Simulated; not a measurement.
# What PBE and HSE06 cost for NbTlTeO6

The system is a crystal of composition NbTlTeO6. A run at the HSE06 level (18 atoms, 4×4×4 k mesh) took 2.5 min, on one NVIDIA H100 GPU and 4 threads of an AMD EPYC 7R13 (Zen 3).

Cell: 18 atoms, space group Ima2, edges of 7.280 Å, angles of 120.6°, 90.8° and 118.5°, 15.26 Å³ per atom. Single points with forces, stress and bands on a path, run with an electronic-structure code. Settings: no spin polarisation. Hardware for each run: one NVIDIA H100 GPU and 4 threads of an AMD EPYC 7R13 (Zen 3).

| Method | Basis | k mesh | Gap (eV) | Pressure (GPa) | Largest force (eV/Å) | Wall time |
| --- | --- | --- | --- | --- | --- | --- |
| PBE | PAW, 420 eV | 6×6×6 | 2.65 | 5.0 | 0.464 | 4.1 s |
| r²SCAN | PAW, 500 eV | 6×6×6 | 3.15 | 0.0 | 0.002 | 5.3 s |
| HSE06 | PAW, 420 eV | 4×4×4 | 4.14 | −1.6 | 0.461 | 2.5 min |
| PBE0 | PAW, 420 eV | 4×4×4 | 4.88 | −1.7 | 0.469 | 3.2 min |

No ratio to PBE is drawn for r²SCAN, HSE06 or PBE0, since the runs differ in settings.

Starting cell: 18 atoms, space group Ima2, edges of 7.363 Å, angles of 120.4°, 90.9° and 118.5°, 15.80 Å³ per atom. Relaxation of cell and atoms, computed with an electronic-structure code. Settings: plane waves to 500 eV with PAW; a 4×4×4 k mesh; no spin polarisation. r²SCAN took 15 s on one NVIDIA H100 GPU and 4 threads of an AMD EPYC 7R13 (Zen 3). Result: relaxed volume 15.26 Å³/atom, gap 3.20 eV.

Each time is the wall time of a single run on a shared host, where other jobs can slow it. Other jobs may have used the GPU too. The program was a development build of December 2026, and later builds may differ in speed. Gaps are read on the k mesh, which can miss the band edges. The results hold for the settings shown, and need not be converged.
